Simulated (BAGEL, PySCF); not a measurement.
# Timings for ScCl2F: HF and M06-2X

ScCl2F has 4 atoms, and is taken here with a charge of +1 and with spin multiplicity 2. A run at the M06-2X/pcseg-2 level (154 basis functions) finished in 2.5 min in PySCF, on 1 thread of an Arm Neoverse V1. Every run below took under five minutes.

Neighbour distances: Sc–Cl 2.28 Å, Sc–F 1.81 Å. Single point, run with PySCF 2.14.0. Settings: pcseg-2 (154 functions); unrestricted. M06-2X took 2.5 min on 1 thread of an Arm Neoverse V1. Result: energy −1780.78231 hartree.

The geometry is the same as above. Single point, computed with BAGEL 1.2.2. Settings: cc-pVDZ (93 functions); unrestricted; density fitting with qzvpp-jkfit. HF took 13 s on 1 thread of an Arm Neoverse V2. Result: energy −1778.07793 hartree.

The M06-2X/pcseg-2 run was launched with `OMP_NUM_THREADS=1 python run.py`.

Each time is the wall time of a single run on a shared host, where other jobs can slow it. Results belong to these settings; their convergence is not shown here.
